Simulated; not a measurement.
How long does HSE06 take for InC63?

The system is a supercell of composition InC63. A run at the HSE06 level (64 atoms, 1×1×1 shifted k mesh) took 1.8 min, on 7 threads of an Arm Neoverse V2. Every run below took under five minutes.

Cell: 64 atoms, edges of 7.108 Å, angles of 90°, 5.61 Å³ per atom. Single points with forces, populations and analysis of states, computed with an electronic-structure code. Settings: a 1×1×1 shifted k mesh; spin-polarised; symmetry off. Each run used 7 threads of an Arm Neoverse V2.

Method  Basis        Gap (eV)  Largest force (eV/Å)  Net moment (μB)  Wall time
r²SCAN  PAW, 500 eV  0.30      0.284                 1.00             28 s
HSE06   PAW, 420 eV  –         0.323                 –                1.8 min

No ratio is drawn from the two times, since the runs differ in settings. At one k point in this cell, the results of HSE06 may be off.

The HSE06 run was launched with:
    dft run in.yaml --threads 7 --pin off --max-ram 13300MiB --runs-dir r --events-out ev --progress --plain

Times are wall-clock times, each measured once on a host shared with other jobs, which makes it rough. The program was a development build of December 2026, and later builds may differ in speed. With spin, its times can include a search for a lower state. Gaps lie between the cell's highest filled and lowest empty level on the k mesh. The 1×1×1 mesh is coarse, and a denser one would cost more. Results belong to these settings; their convergence is not shown here.
